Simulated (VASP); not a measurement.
# KPuO2 at 3 levels of theory: results, times and hardware

The system is a crystal of composition KPuO2. A run at the r²SCAN+U level (4 atoms, 6×6×6 k mesh) needed 27 min in VASP, with 4 MPI ranks on an Intel Xeon 6975P-C (Granite Rapids).

Cell: 4 atoms, space group R-3m, edges of 6.596 Å, angles of 31.5°, 17.36 Å³ per atom. Single points with forces and stress, computed with VASP 6.6.1. Settings: plane waves to 600 eV with PAW (K_sv, O, Pu); a 12×12×12 k mesh.
- PBE (no spin polarisation): 16 min with 1 MPI rank on an Intel Xeon 6975P-C (Granite Rapids); no gap, pressure −6.7 GPa, largest force 0.349 eV/Å
- PBEsol (spin-polarised; also populations): 11 min with 4 MPI ranks on an AMD EPYC 7R13 (Zen 3); no gap, pressure −5.1 GPa, largest force 0.335 eV/Å, net moment 5.00 μB

No ratio is drawn from the two times, since the runs differ in hardware and settings. A busy host probably lengthened the run of PBEsol.

Another cell: 4 atoms, edges of 6.526, 6.559 and 6.526 Å, angles of 32.1°, 31.9° and 32.1°, 17.50 Å³ per atom. Single point with forces, stress, populations and fields on a grid, run with VASP 6.6.1. Settings: plane waves to 880 eV with PAW (K_sv, O, Pu); a 6×6×6 k mesh; spin-polarised. r²SCAN+U (U = 1 eV on Pu) took 27 min with 4 MPI ranks on an Intel Xeon 6975P-C (Granite Rapids). Result: no gap, pressure −1.5 GPa, largest force 0.233 eV/Å, net moment 5.00 μB.

The time of r²SCAN+U includes a first step with PBE, which took 5.9 min.

Each step of the r²SCAN+U run was launched with `mpirun -np 4 vasp_std > vasp.out`.

Times are wall-clock times, each measured once on a shared host, where other jobs can slow it. Some runs may not have reached the lowest state. Results belong to these settings; their convergence is not shown here.
